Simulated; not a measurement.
How long does CCSD(T) take for CH6GeSSi?

CH6GeSSi has 10 atoms, and is taken here as neutral and with spin multiplicity 1. A run at the CCSD(T)/def2-TZVPP level (247 basis functions) took 2.7 min, on 4 threads of an Arm Neoverse V1. Every run below took under five minutes.

Neighbour distances include: Ge–S 2.25 Å, Ge–Si 2.79 Å, Ge–C 1.97 Å, Si–S 2.15 Å. Single points, computed with an electronic-structure code. Each one ran with 4 threads of an Arm Neoverse V1.

Method     Basis                       Energy (hartree)  Correlation energy (hartree)  HOMO–LUMO gap (eV)  Dipole (D)  Wall time  Notes
PBE-D4     def2-TZVPP (247 functions)  −2805.80042       –                             4.61                2.17        3.0 s      also forces
r²SCAN-D4  def2-TZVPP (247 functions)  −2806.40626       –                             5.18                2.27        6.5 s      also forces
B3LYP-D4   def2-TZVPP (247 functions)  −2806.59217       –                             6.16                2.22        6.5 s      also forces
PBE0-D4    def2-TZVPP (247 functions)  −2805.92762       –                             6.61                –           4.1 s
ωB97X-V    def2-TZVPP (247 functions)  −2806.18569       –                             10.89               –           10 s
B2PLYP     def2-TZVPP (247 functions)  −2805.83135       –                             –                   –           6.5 s      20 frozen orbitals
MP2        def2-QZVPP (466 functions)  −2804.36978       −1.02430                      –                   –           26 s       20 frozen orbitals
CCSD(T)    def2-TZVPP (247 functions)  −2804.08434       −0.80257                      –                   –           2.7 min    20 frozen orbitals

On like hardware and at like settings, r²SCAN-D4/def2-TZVPP took about 2.2 times as long as PBE-D4/def2-TZVPP, and B3LYP-D4/def2-TZVPP about 2.2 times. No ratio to PBE-D4/def2-TZVPP is drawn for the other higher levels, since the runs differ in settings.

The CCSD(T)/def2-TZVPP run was launched with:
    dft run in.yaml --threads 4 --pin off --events-out ev --progress --plain --max-ram 10444MiB

Times are wall-clock times, each measured once on a host shared with other jobs, which makes it rough. The program was a development build of December 2026, and later builds may differ in speed. Unless noted, its times include a search for a lower state from other starts. Results belong to these settings; their convergence is not shown here.
